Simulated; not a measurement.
# The cost of calculations on In2SbN

The system is a crystal of composition In2SbN. A run at the HSE06 level (8 atoms, 4×4×2 k mesh) needed 4.4 min, on 4 threads of an Arm Neoverse V1.

Cell: 8 atoms, space group Cm, edges of 6.943, 6.943 and 7.291 Å, angles of 99.4°, 99.4° and 33.1°, 23.62 Å³ per atom. Single points with forces, stress and bands on a path, run with an electronic-structure code. Settings: no spin polarisation. Each run used 4 threads of an Arm Neoverse V1.
- PBE (plane waves to 420 eV with PAW; 8×8×4 mesh): 42 s; no gap, pressure 2.2 GPa, largest force 0.078 eV/Å
- r²SCAN (plane waves to 500 eV with PAW; 8×8×4 mesh): 57 s; no gap, pressure 0.0 GPa, largest force 0.092 eV/Å
- HSE06 (plane waves to 420 eV with PAW; 4×4×2 mesh): 4.4 min; no gap, pressure −0.5 GPa, largest force 0.246 eV/Å

No ratio to PBE is drawn for r²SCAN or HSE06, since the runs differ in settings.

Starting cell: 8 atoms, space group Cm, edges of 8.142, 8.142 and 7.584 Å, angles of 119.7°, 119.7° and 27°, 24.52 Å³ per atom. Relaxation of cell and atoms, computed with an electronic-structure code. Further output: fields on a grid. Settings: plane waves to 500 eV with PAW; a 6×6×4 k mesh; no spin polarisation. r²SCAN took 3.4 min on 4 threads of an Arm Neoverse V2. Result: relaxed volume 23.75 Å³/atom, no gap.

The HSE06 run was launched with `dft run input.yaml --threads 4 --pin off --max-ram 6451MiB --backend cpu --events-out ev --progress --plain --runs-dir out`.

Each time is the wall time of a single run on a shared host, where other jobs can slow it. The program was a development build of December 2026, and later builds may differ in speed. The results hold for the settings shown, and need not be converged.
